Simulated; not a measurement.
# Timings for GeSi2H5Cl: HF and r²SCAN

GeSi2H5Cl has 9 atoms, and is taken here as neutral and with spin multiplicity 1. A run at the r²SCAN-D4/def2-SVP level (111 basis functions) finished in 2.9 s, on 2 threads of an Arm Neoverse V2. Every run below took under ten seconds.

Neighbour distances: Ge–Si 2.20 to 2.40 Å, Si–Cl 2.03 Å, Si–H 1.47 Å. No bond of normal length joins GeSi2H3Cl, H and H, which come within 0.80 Å. Single points, run with an electronic-structure code. Each run used 2 threads of an Arm Neoverse V2.

| Method | Basis | Energy (hartree) | HOMO–LUMO gap (eV) | Wall time | Notes |
| --- | --- | --- | --- | --- | --- |
| r²SCAN-D4 | def2-SVP (111 functions) | −3118.45369 | 1.69 | 2.9 s | no search from other starts |
| HF | STO-3G (50 functions) | −3080.30608 | – | 0.38 s |  |

No ratio is drawn from the two times, since the runs differ in settings.

The r²SCAN-D4/def2-SVP run was launched with `dft run input.yaml --threads 2 --pin off --max-ram 4350MiB --events-out events.jsonl --progress --plain --runs-dir runs`.

Each time is the wall time of a single run on a host shared with other jobs, which makes it rough. The program was a development build of December 2026, and later builds may differ in speed. Unless noted, its times include a search for a lower state from other starts. Results belong to these settings; their convergence is not shown here.
